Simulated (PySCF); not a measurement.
# How long does PBE0 take for C2H10Ge2N2?

C2H10Ge2N2 (SMILES CN=[CH][GeH2][NH][GeH3]) has 16 atoms, and is taken here as neutral and with spin multiplicity 1. An NMR calculation at the PBE0/pcSseg-1 level (200 basis functions) needed 1.8 min in PySCF, on 1 thread of an Intel Xeon at 2.5 GHz. Every run below took under five minutes.

Neighbour distances include: Ge–N 1.81 to 1.83 Å, Ge–C 1.96 Å, C–N 1.26 to 1.43 Å, Ge–H 1.49 to 1.51 Å. NMR calculations, run with PySCF 2.14.0 (with in-house routines). Settings: density fitting.
- B97-D (3-21G, 100 functions): 12 s on 1 thread of an Arm Neoverse V2; mean C shielding 105.0 ppm, mean H shielding 28.78 ppm, HOMO–LUMO gap 3.55 eV
- PBE0 (pcSseg-1, 200 functions; also fields on a grid): 1.8 min on 1 thread of an Intel Xeon at 2.5 GHz; mean C shielding 69.1 ppm, mean H shielding 27.43 ppm, HOMO–LUMO gap 5.96 eV

No ratio is drawn from the two times, since the runs differ in hardware and settings.

Each time is the wall time of a single run on a shared host, where other jobs can slow it. Results belong to these settings; their convergence is not shown here.
